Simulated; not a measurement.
# Timings for CH7SbSn: HF and r²SCAN

CH7SbSn (SMILES [CH3][SnH-][SbH3+]) has 10 atoms, and is taken here as neutral and with spin multiplicity 1. A run at the r²SCAN-D4/def2-SVP level (101 basis functions) needed 2.2 s, on 2 threads of an Intel Xeon at 2.7 GHz.

Neighbour distances include: Sn–Sb 2.85 Å, Sn–C 2.25 Å, Sb–H 1.67 Å, Sn–H 1.78 Å. Single points, computed with an electronic-structure code. Each run used 2 threads of an Intel Xeon at 2.7 GHz.
- r²SCAN-D4 (def2-SVP, 101 functions; no search from other starts; core potential): 2.2 s; energy −496.91420 hartree
- HF (STO-3G, 66 functions): 1.3 s; energy −12256.07828 hartree

No ratio is drawn from the two times, since the runs differ in settings.

The r²SCAN-D4/def2-SVP run was launched with `dft run input.yaml --threads 2 --pin off --max-ram 4350MiB --events-out events.jsonl --progress --plain --runs-dir runs`.

Times are wall-clock times, each measured once on a shared host, where other jobs can slow it. The times of the program are those of a development build of December 2026. Unless noted, its times include a search for a lower state from other starts. The results hold for the settings shown, and need not be converged.
